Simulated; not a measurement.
# Timings for Ga64P63Se: PBE, HSE06 and more

The system is a supercell of composition Ga64P63Se with a charge of +1 per cell. A run at the HSE06 level (128 atoms, 1×1×1 shifted k mesh) took 1.7 min, on one NVIDIA H100 GPU and 4 threads of an AMD EPYC 7R13 (Zen 3), building on an earlier run.

Cell: 128 atoms, edges of 15.420 Å, angles of 60°, 20.25 Å³ per atom. Single points with forces, run with an electronic-structure code. Settings: no spin polarisation. Each run used one NVIDIA H100 GPU and 4 threads of an AMD EPYC 7R13 (Zen 3).

| Method | Basis | k mesh | Gap (eV) | Largest force (eV/Å) | Wall time | Notes |
| --- | --- | --- | --- | --- | --- | --- |
| PBE | PAW (an earlier set), 420 eV | 2×2×2 shifted | 1.65 | 0.028 | 44 s | started from an earlier run; also populations and analysis of states |
| r²SCAN | PAW (an earlier set), 500 eV | 2×2×2 shifted | 1.94 | 0.043 | 25 s |  |
| HSE06 | PAW (an earlier set), 420 eV | 1×1×1 shifted | 2.38 | 0.046 | 1.7 min | started from an earlier run; also populations and analysis of states |

No ratio to PBE is drawn for r²SCAN or HSE06, since the runs differ in settings.

Each time is the wall time of a single run on a host shared with other jobs, which makes it rough. Other jobs may have used the GPU too. The program was a development build of December 2026, and later builds may differ in speed. Gaps lie between the cell's highest filled and lowest empty level on the k mesh. The results hold for the settings shown, and need not be converged.
